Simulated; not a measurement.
Timings for VN: PBE, CCSDTQ and more

VN has 2 atoms, and is taken here as neutral and with spin multiplicity 3, which need not be its ground state. A run at the CCSDTQ/def2-SVP level (45 basis functions) needed 80 s, on one NVIDIA H100 GPU and 2 threads of an AMD EPYC 7R13 (Zen 3). Every run below took under five minutes.

Neighbour distances: V–N 1.51 Å. Single points, computed with an electronic-structure code.

Method    Basis                      Energy (hartree)  Correlation energy (hartree)  Wall time  Hardware                                            Notes
PBE       def2-SVP (45 functions)    −998.21894        –                             4.8 s      1 thread, AMD EPYC 7R13 (Zen 3)                     unrestricted
B97M-V    def2-SVP (45 functions)    −998.24418        –                             8.0 s      1 thread, AMD EPYC 7R13 (Zen 3)                     unrestricted
r²SCAN    def2-SVP (45 functions)    −998.43852        –                             5.5 s      1 thread, AMD EPYC 7R13 (Zen 3)                     unrestricted
HF        def2-SVP (45 functions)    −997.04284        –                             4.2 s      1 thread, AMD EPYC 7R13 (Zen 3)                     unrestricted
B3LYP     def2-SVP (45 functions)    −998.50186        –                             1.6 s      1 thread, AMD EPYC 7R13 (Zen 3)                     unrestricted
PBE0      def2-SVP (45 functions)    −998.20893        –                             1.9 s      1 thread, AMD EPYC 7R13 (Zen 3)                     unrestricted
ωB97M-V   def2-SVP (45 functions)    −998.39219        –                             15 s       1 thread, AMD EPYC 7R13 (Zen 3)                     unrestricted
B2PLYP    def2-SVP (45 functions)    −998.17600        –                             3.4 s      1 thread, AMD EPYC 7R13 (Zen 3)                     10 frozen orbitals; unrestricted
RPA@PBE   def2-SVP (45 functions)    −997.47850        −0.50517                      6.5 s      1 thread, AMD EPYC 7R13 (Zen 3)                     10 frozen orbitals; unrestricted
CCSDT(Q)  def2-SVP (45 functions)    −997.36596        −0.36358                      35 s       1 thread, AMD EPYC 7R13 (Zen 3)                     10 frozen orbitals; restricted open-shell
CCSDT(Q)  def2-TZVPP (95 functions)  −997.62320        −0.42212                      22 s       1 × NVIDIA H100 + 2 threads, AMD EPYC 7R13 (Zen 3)  10 frozen orbitals; restricted open-shell
CCSDTQ    def2-SVP (45 functions)    −997.36700        −0.36463                      80 s       1 × NVIDIA H100 + 2 threads, AMD EPYC 7R13 (Zen 3)  10 frozen orbitals; restricted open-shell

No ratio to PBE/def2-SVP is drawn for the higher levels, because of different hardware or settings or searches for a lower state. ⟨S²⟩ of the unrestricted determinant reaches 3.05, against 2.00 for a pure spin state. The T1 diagnostic reaches 0.064, so coupled cluster is less dependable here than usual.

The CCSDTQ/def2-SVP run was launched with:
    dft run in.yaml --threads 2 --pin off --events-out ev --progress --plain --max-ram 16896MiB --backend cuda --devices 0, --max-vram 18GiB

Times are wall-clock times, each measured once on a shared host, where other jobs can slow it. Other jobs may have used the GPU too. The program was a development build of December 2026, and later builds may differ in speed. Unless noted, its times include a search for a lower state from other starts. The results hold for the settings shown, and need not be converged.
